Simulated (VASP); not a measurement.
The cost of calculations on KPdN

The system is a periodic cell of composition KPdN. A run at the r²SCAN+U level (6 atoms, 12×5×12 k mesh) finished in 43 min in VASP, with 1 MPI rank on an Intel Xeon (Emerald Rapids).

Cell: 6 atoms, edges of 3.763, 9.092 and 3.775 Å, angles of 90°, 90.1° and 90°, 21.53 Å³ per atom. Single points with forces and stress, run with VASP 6.6.1. Settings: no spin polarisation.

Method    Basis                      k mesh   Gap (eV)  Pressure (GPa)  Largest force (eV/Å)  Wall time  Hardware                                 Notes
PBE       PAW (K_sv, N, Pd), 520 eV  7×3×7    none      −1.1            0.006                 3.4 min    1 MPI rank, AMD EPYC 7R13 (Zen 3)
r²SCAN+U  PAW (K_sv, N, Pd), 660 eV  12×5×12  none      −5.1            0.002                 43 min     1 MPI rank, Intel Xeon (Emerald Rapids)  U = 4.5 eV on Pd

No ratio is drawn from the two times, since the runs differ in hardware and settings. The time of r²SCAN+U includes a first step with PBE, which took 14 min.

Each step of the r²SCAN+U run was launched with:
    mpirun -np 1 vasp_std > vasp.out

Times are wall-clock times, each measured once on a shared host, where other jobs can slow it. Results belong to these settings; their convergence is not shown here.
